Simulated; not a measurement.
# Timings for IrCo3: PBE and r²SCAN

The system is a crystal of composition IrCo3. A relaxation of cell and atoms at the r²SCAN level (4 atoms, 6×6×6 k mesh) needed 42 s, on 1 thread of a virtual AMD Turin (Zen 5). Every run below took under a minute.

Starting cell: 4 atoms, space group Pm-3m, edges of 3.583 Å, angles of 90°, 11.50 Å³ per atom. Relaxations of cell and atoms, computed with an electronic-structure code.

| Method | Basis | k mesh | Relaxed volume (Å³/atom) | Gap (eV) | Net moment (μB) | Wall time | Hardware | Notes |
| --- | --- | --- | --- | --- | --- | --- | --- | --- |
| PBE | PAW, 420 eV | 12×12×12 | 11.45 | none | – | 31 s | 1 thread, Arm Neoverse V2 | no spin polarisation; also fields on a grid |
| r²SCAN | PAW, 500 eV | 6×6×6 | 12.04 | none | 7.02 | 42 s | 1 thread, virtual AMD Turin (Zen 5) | spin-polarised; also populations |

No ratio is drawn from the two times, since the runs differ in hardware and settings.

The r²SCAN run was launched with `dft run input.yaml --threads 1 --pin off --max-ram 3072MiB --backend cpu --events-out ev --progress --plain --runs-dir out`.

Each time is the wall time of a single run on a shared host, where other jobs can slow it. The times of the program are those of a development build of December 2026. Some runs may not have reached the lowest state. Results belong to these settings; their convergence is not shown here.
